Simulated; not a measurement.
# CHGaP: results and run times by method

CHGaP has 4 atoms, and is taken here as neutral and with spin multiplicity 2. A run at the CCSDT(Q)/cc-pVDZ level (64 basis functions) finished in 2.3 min, on 1 thread of an Arm Neoverse V2. Every run below took under five minutes.

Neighbour distances: Ga–C 1.89 Å, C–P 1.70 Å, Ga–H 1.57 Å. Single points, computed with an electronic-structure code. Settings: cc-pVDZ (64 functions). Each one ran with 1 thread of an Arm Neoverse V2.

| Method | Energy (hartree) | Correlation energy (hartree) | Dipole (D) | Wall time | Notes |
| --- | --- | --- | --- | --- | --- |
| PBE | −2304.28048 | – | – | 3.0 s | unrestricted |
| r²SCAN | −2304.71476 | – | 0.93 | 9.5 s | unrestricted; also forces |
| HF | −2302.32632 | – | – | 6.0 s | unrestricted |
| B3LYP | −2304.84326 | – | – | 3.9 s | unrestricted |
| BHLYP | −2304.71637 | – | – | 5.5 s | unrestricted |
| CAM-B3LYP | −2304.86547 | – | – | 6.0 s | unrestricted |
| B2PLYP | −2304.18550 | – | – | 6.5 s | 20 frozen orbitals; unrestricted |
| MP2 | −2302.57607 | −0.24974 | – | 7.5 s | 15 frozen orbitals; unrestricted |
| RPA@PBE | −2302.75903 | −0.50385 | – | 4.9 s | 20 frozen orbitals; unrestricted |
| SC-NEVPT2(9,9) | −2302.59207 | – | – | 9.0 s | frozen core; restricted open-shell |
| CCSD(T) | −2302.63991 | −0.33158 | – | 34 s | 20 frozen orbitals; unrestricted; also forces |
| CCSDT(Q) | −2302.64373 | −0.33538 | – | 2.3 min | 20 frozen orbitals; unrestricted |

No ratio to PBE is drawn for the higher levels, because of different settings or searches for a lower state. Some correlated runs don't start from the lowest Hartree–Fock determinant. ⟨S²⟩ of the unrestricted determinant reaches 1.77, against 0.75 for a pure spin state. CCSDT(Q) lies 3.82 millihartree below CCSD(T). The T1 diagnostic reaches 0.095, so coupled cluster is less dependable here than usual.

The CCSDT(Q) run was launched with `dft run in.yaml --threads 1 --pin off --events-out ev --progress --plain --max-ram 2393MiB`.

Times are wall-clock times, each measured once on a host shared with other jobs, which makes it rough. The times of the program are those of a development build of December 2026. Unless noted, its times include a search for a lower state from other starts. The results hold for the settings shown, and need not be converged.
